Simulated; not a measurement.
# How long does CCSD(T) take for CAlClO?

CAlClO (SMILES O=[C-][Al][Cl]) has 4 atoms, and is taken here with a charge of −1 and with spin multiplicity 2. A run at the CCSD(T)/def2-SVPD level (94 basis functions) needed 14 s, on 2 threads of an Intel Xeon 6975P-C (Granite Rapids). Every run below took under a minute.

Neighbour distances: Al–Cl 2.30 Å, Al–C 2.01 Å, C–O 1.18 Å. Single points, run with an electronic-structure code. Settings: unrestricted. Each one ran with 2 threads of an Intel Xeon 6975P-C (Granite Rapids).

| Method | Basis | Energy (hartree) | Correlation energy (hartree) | Wall time | Notes |
| --- | --- | --- | --- | --- | --- |
| PBE0 | def2-TZVPD (166 functions) | −815.71017 | – | 7.2 s | also forces |
| MP2 | def2-TZVPPD (176 functions) | −814.90161 | −0.62340 | 21 s | 12 frozen orbitals |
| CCSD(T) | def2-SVPD (94 functions) | −814.47449 | −0.55962 | 14 s | 12 frozen orbitals |

No ratio to PBE0/def2-TZVPD is drawn for MP2/def2-TZVPPD or CCSD(T)/def2-SVPD, since the runs differ in settings.

Another geometry was used too. Neighbour distances: Al–Cl 2.18 Å, Al–C 1.93 Å, C–O 1.23 Å. Single point, computed with an electronic-structure code. Settings: def2-SVPD (94 functions); unrestricted; no search from other starts. r²SCAN-D4 took 1.7 s on 2 threads of an Intel Xeon 6975P-C (Granite Rapids). Result: energy −815.61393 hartree.

The highest filled level lies above zero in at least one run, where the extra charge is then held only by the finite basis.

The CCSD(T)/def2-SVPD run was launched with `dft run input.yaml --threads 2 --pin off --max-ram 4350MiB --events-out events.jsonl --progress --plain --runs-dir runs`.

Each time is the wall time of a single run on a shared host, where other jobs can slow it. The times of the program are those of a development build of December 2026. Unless noted, its times include a search for a lower state from other starts. The results hold for the settings shown, and need not be converged.
